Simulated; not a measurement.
# What PBE and CCSD(T) cost for CH5Al2Li

CH5Al2Li has 9 atoms, and is taken here as neutral and with spin multiplicity 1. A run at the CCSD(T)/def2-TZVPP level (204 basis functions) needed 40 s, on 2 threads of an Arm Neoverse V2.

Neighbour distances include: Al–C 1.87 Å, Li–Al 2.46 Å, Li–C 2.13 Å, Al–H 1.58 to 1.65 Å. Single points, computed with an electronic-structure code. Settings: def2-TZVPP (204 functions). Each one ran with 2 threads of an Arm Neoverse V2.
- PBE-D4: 2.5 s; energy −533.15622 hartree
- r²SCAN-D4: 5.5 s; energy −533.43014 hartree
- B3LYP-D4: 3.1 s; energy −533.58516 hartree
- PBE0-D4: 3.1 s; energy −533.21487 hartree, HOMO–LUMO gap 5.16 eV
- ωB97M-V: 11 s; energy −533.44047 hartree
- CCSD(T) (11 frozen orbitals): 40 s; energy −532.53192 hartree, correlation energy −0.45181 hartree

With matching settings and hardware, r²SCAN-D4 took about 2.2 times as long as PBE-D4, ωB97M-V about 4.4 times and CCSD(T) about 16 times.

The CCSD(T) run was launched with `dft run in.yaml --threads 2 --pin off --events-out ev --progress --plain --max-ram 4352MiB`.

Times are wall-clock times, each measured once on a host shared with other jobs, which makes it rough. The program was a development build of December 2026, and later builds may differ in speed. Unless noted, its times include a search for a lower state from other starts. Results belong to these settings; their convergence is not shown here.
